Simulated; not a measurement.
# The cost of calculations on BSiNH5F

BSiNH5F has 9 atoms, and is taken here with a charge of +1 and with spin multiplicity 2. A run at the B2GP-PLYP/def2-TZVP level (160 basis functions) took 9.0 s, on 2 threads of an Arm Neoverse V1. Every run below took under ten seconds.

Neighbour distances include: Si–N 1.72 Å, B–Si 2.03 Å, B–F 1.32 Å, Si–H 1.49 to 1.50 Å. Single point, run with an electronic-structure code. Settings: def2-TZVP (160 functions); unrestricted. B2GP-PLYP (8 frozen orbitals) took 9.0 s on 2 threads of an Arm Neoverse V1. Result: energy −471.39699 hartree.

Another geometry was used too. Neighbour distances: Si–N 2.16 Å, B–F 1.65 Å, N–H 1.26 Å. No bond of normal length joins its 5 pieces, which come within 1.51 Å. The geometry need not be a minimum. Single point with forces, run with an electronic-structure code. Settings: cc-pVDZ (85 functions); unrestricted. r²SCAN50-D3(BJ)-ATM took 6.5 s on 2 threads of an Arm Neoverse V1. Result: energy −471.21687 hartree.

The B2GP-PLYP/def2-TZVP run was launched with `dft run in.yaml --threads 2 --pin off --events-out ev --progress --plain --max-ram 4352MiB`.

Times are wall-clock times, each measured once on a shared host, where other jobs can slow it. The program was a development build of December 2026, and later builds may differ in speed. Unless noted, its times include a search for a lower state from other starts. The results hold for the settings shown, and need not be converged.
